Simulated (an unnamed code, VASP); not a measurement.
# Mo3Te6: results and run times by method

The system is a slab of composition Mo3Te6. A run at the HSE06 level (9 atoms, 6×6×1 k mesh) needed 99 min in VASP, with 4 MPI ranks on an Intel Xeon Platinum 8488C (Sapphire Rapids).

Cell: 9 atoms, edges of 3.498, 3.498 and 35.579 Å, angles of 90°, 90° and 120°. Single points with forces, stress, bands on a path and fields on a grid, run with VASP 6.6.1. Settings: plane waves to 520 eV with PAW (Mo_sv, Te); no spin polarisation.
- PBE-D3(BJ) (6×6×1 mesh): 2.4 min with 4 MPI ranks on an Intel Xeon Platinum 8488C (Sapphire Rapids); gap 0.82 eV, largest force 0.007 eV/Å
- r²SCAN (12×12×1 mesh): 18 min with 4 MPI ranks on an Intel Xeon 6975P-C (Granite Rapids); gap 0.88 eV, largest force 0.288 eV/Å
- HSE06 (6×6×1 mesh; PRECFOCK = Fast): 99 min with 4 MPI ranks on an Intel Xeon Platinum 8488C (Sapphire Rapids); gap 1.24 eV, largest force 0.568 eV/Å

No ratio to PBE-D3(BJ) is drawn for r²SCAN or HSE06, because of different hardware or settings or possibly different loads on the hosts. From PBE-D3(BJ) to HSE06 the gap goes from 0.82 to 1.24 eV. The time of HSE06 includes a first step with PBE, which took 1.9 min. A busy host probably lengthened the runs of PBE-D3(BJ) and HSE06.

Another structure of this composition, at the start: 9 atoms, edges of 3.499, 3.499 and 54.672 Å, angles of 90°, 90° and 120°. Relaxations of the atoms and part of the cell, computed with the unnamed code. Settings: a 12×12×1 k mesh; no spin polarisation. Hardware for each run: 8 threads of an Intel Xeon Platinum 8488C (Sapphire Rapids).
- LDA (plane waves to 420 eV with PAW (an earlier set)): gap 0.83 eV
- r²SCAN-D3(BJ) (plane waves to 500 eV with PAW (an earlier set)): gap 1.05 eV

Each step of the HSE06 run was launched with `mpirun -np 4 vasp_std > vasp.out`.

Each time is the wall time of a single run on a host shared with other jobs, which makes it rough. Gaps lie between the cell's highest filled and lowest empty level on the k mesh. Results belong to these settings; their convergence is not shown here.
